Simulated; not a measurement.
# BeSbH3O at 2 levels of theory: results, times and hardware

BeSbH3O (SMILES [BeH-]1[O][SbH2+]1) has 6 atoms, and is taken here as neutral and with spin multiplicity 1. A run at the r²SCAN-D4/def2-SVP level (64 basis functions) finished in 1.1 s, on 2 threads of an Arm Neoverse V1.

Neighbour distances include: Sb–O 1.94 Å, Be–Sb 2.52 Å, Be–O 1.41 Å, Sb–H 1.70 Å. Single points, computed with an electronic-structure code. Each run used 2 threads of an Arm Neoverse V1.

| Method | Basis | Energy (hartree) | Wall time | Notes |
| --- | --- | --- | --- | --- |
| r²SCAN-D4 | def2-SVP (64 functions) | −331.99361 | 1.1 s | no search from other starts; core potential |
| HF | STO-3G (40 functions) | −6341.43124 | 0.40 s |  |

No cost ratio is given, since the runs differ in settings.

The r²SCAN-D4/def2-SVP run was launched with `dft run input.yaml --threads 2 --pin off --max-ram 4350MiB --events-out events.jsonl --progress --plain --runs-dir runs`.

Times are wall-clock times, each measured once on a shared host, where other jobs can slow it. The times of the program are those of a development build of December 2026. Unless noted, its times include a search for a lower state from other starts. The results hold for the settings shown, and need not be converged.
